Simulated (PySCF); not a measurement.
# C4H3F2O2 at 2 levels of theory: results, times and hardware

C4H3F2O2 (SMILES O=C([O-])C(=CF)CF) has 11 atoms, and is taken here with a charge of −1 and with spin multiplicity 1. A TDDFT calculation at the PBE0/def2-SVPD level (196 basis functions) finished in 25 s in PySCF, on 1 thread of an AMD EPYC 7B13 (Zen 3). Every run below took under a minute.

Neighbour distances: C–F 1.36 to 1.40 Å, C–O 1.23 Å, C–C 1.32 to 1.60 Å, C–H 1.09 to 1.10 Å. TDDFT calculations with polarisability, run with PySCF 2.14.0 (with in-house routines). Settings: density fitting. Each one ran with 1 thread of an AMD EPYC 7B13 (Zen 3).

| Method | Basis | Lowest singlet excitation (eV) | HOMO–LUMO gap (eV) | Wall time | Notes |
| --- | --- | --- | --- | --- | --- |
| KT2 | 3-21G (78 functions) | 5.07 | 4.77 | 5.6 s | 6 singlets and 5 triplets; continuum solvent, water |
| PBE0 | def2-SVPD (196 functions) | 5.27 | 6.23 | 25 s | 6 singlets and 2 triplets; also fields on a grid |

No cost ratio is given, since the runs differ in settings.

Each time is the wall time of a single run on a host shared with other jobs, which makes it rough. Results belong to these settings; their convergence is not shown here.
